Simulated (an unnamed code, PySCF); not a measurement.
The cost of calculations on CS

CS has 2 atoms, and is taken here with a charge of −1 and with spin multiplicity 2. A run at the CCSD(T)/def2-QZVPPD level (136 basis functions) finished in 11 s in the unnamed code, on 2 threads of an Intel Xeon 6975P-C (Granite Rapids).

Neighbour distances: C–S 1.62 Å. Single points, run with the unnamed code. Settings: unrestricted. Each one ran with 2 threads of an Intel Xeon 6975P-C (Granite Rapids).

Method     Basis                        Energy (hartree)  Correlation energy (hartree)  Wall time  Notes
LDA        def2-TZVPPD                  −434.51735        –                             1.0 s
PBE-D4     def2-TZVPPD                  −436.02944        –                             2.8 s
r²SCAN-D4  def2-TZVPPD                  −436.19579        –                             3.1 s
B3LYP-D4   def2-TZVPPD                  −436.26888        –                             1.5 s
PBE0-D4    def2-SVPD (47 functions)     −435.88021        –                             0.40 s
ωB97M-V    def2-TZVPPD                  −436.21231        –                             5.5 s
B2PLYP     def2-TZVPPD                  −436.08790        –                             0.84 s     6 frozen orbitals
CCSD(T)    def2-TZVPPD                  −435.68800        −0.34461                      2.4 s      6 frozen orbitals
CCSD(T)    def2-QZVPPD (136 functions)  −435.72259        −0.36684                      11 s       6 frozen orbitals

No ratio to PBE-D4/def2-TZVPPD is drawn for the higher levels, because of different settings or searches for a lower state.

Another geometry was used too. Neighbour distances: C–S 1.53 Å. Single points, computed with the unnamed code. Settings: 6-31G* (34 functions); unrestricted. Each run used 1 thread of an Arm Neoverse V2.

Method  Energy (hartree)  Correlation energy (hartree)  Wall time  Notes
MP2     −435.48801        −0.21532                      0.24 s     6 frozen orbitals
CCSDT   −435.52173        −0.24904                      2.5 s      6 frozen orbitals

No cost ratio is given, because of searches for a lower state.

Another geometry was used too. Neighbour distances: C–S 1.54 Å. Single points, computed with PySCF 2.14.0 (with in-house routines). Settings: unrestricted. Each one ran with 1 thread of an Intel Xeon Platinum 8488C (Sapphire Rapids).

Method        Basis                        Energy (hartree)  Correlation energy (hartree)  Notes
HF            aug-cc-pVTZ (96 functions)   −435.34206        –                             density fitting
ωB97X-D3(BJ)  ma-def2-TZVP (76 functions)  −436.26293        –                             density fitting
MP2           aug-cc-pVTZ (96 functions)   −435.64990        −0.30779                      6 frozen orbitals
CCSD(T)       aug-cc-pVTZ (96 functions)   −435.69143        −0.34931                      6 frozen orbitals

No ratio to HF/aug-cc-pVTZ is drawn for ωB97X-D3(BJ)/ma-def2-TZVP, MP2/aug-cc-pVTZ or CCSD(T)/aug-cc-pVTZ, since the runs differ in settings. MP2/aug-cc-pVTZ gives 88 % of the correlation energy of CCSD(T)/aug-cc-pVTZ.

The CCSD(T)/def2-QZVPPD run was launched with:
    dft run input.yaml --threads 2 --pin off --max-ram 5120MiB --backend cpu --events-out ev --progress --plain --runs-dir out

Each time is the wall time of a single run on a shared host, where other jobs can slow it. The times of the unnamed code are those of a development build of December 2026. Unless noted, its times include a search for a lower state from other starts. Results belong to these settings; their convergence is not shown here.
